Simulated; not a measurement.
# CFISi: results and run times by method

CFISi (SMILES [C+]#[Si-](F)I) has 4 atoms, and is taken here as neutral and with spin multiplicity 1. A run at the r²SCAN-D4/def2-SVP level (72 basis functions) needed 3.9 s, on 1 thread of an Intel Xeon at 2.5 GHz (Skylake/Cascade Lake). Every run below took under ten seconds.

Neighbour distances: Si–I 2.45 Å, Si–F 1.60 Å, Si–C 1.76 Å. Single points, computed with an electronic-structure code. Each one ran with 1 thread of an Intel Xeon at 2.5 GHz (Skylake/Cascade Lake).
- r²SCAN-D4 (def2-SVP, 72 functions; no search from other starts; core potential): 3.9 s; energy −724.82061 hartree
- HF (STO-3G, 46 functions): 1.9 s; energy −7271.52961 hartree

No ratio is drawn from the two times, since the runs differ in settings.

The r²SCAN-D4/def2-SVP run was launched with `dft run input.yaml --threads 1 --pin off --max-ram 2610MiB --events-out events.jsonl --progress --plain --runs-dir runs`.

Each time is the wall time of a single run on a shared host, where other jobs can slow it. The program was a development build of December 2026, and later builds may differ in speed. Unless noted, its times include a search for a lower state from other starts. Results belong to these settings; their convergence is not shown here.
